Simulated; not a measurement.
# C4H8Cl: results and run times by method

C4H8Cl (SMILES C1CC[Cl+]C1) has 13 atoms, and is taken here with a charge of +1 and with spin multiplicity 3, which need not be its ground state. A run at the PBE0/def2-SVPD level (171 basis functions) needed 28 s, on 2 threads of an Arm Neoverse N1.

Neighbour distances: C–Cl 1.91 Å, C–C 1.51 to 1.53 Å, C–H 1.10 Å. Single point, computed with an electronic-structure code. Settings: def2-SVPD (171 functions); unrestricted. PBE0 took 28 s on 2 threads of an Arm Neoverse N1. Result: energy −616.32870 hartree.

Another geometry was used too. Neighbour distances: C–Cl 1.81 Å, C–C 1.52 to 1.53 Å, C–H 1.09 Å. Single point, run with an electronic-structure code. Settings: def2-SVP (114 functions); unrestricted; no search from other starts. r²SCAN-D4 took 9.0 s on 2 threads of an Arm Neoverse N1. Result: energy −616.49984 hartree.

The PBE0/def2-SVPD run was launched with `dft run input.yaml --threads 2 --pin off --max-ram 4350MiB --events-out events.jsonl --progress --plain --runs-dir runs`.

Each time is the wall time of a single run on a shared host, where other jobs can slow it. The times of the program are those of a development build of December 2026. Unless noted, its times include a search for a lower state from other starts. The results hold for the settings shown, and need not be converged.
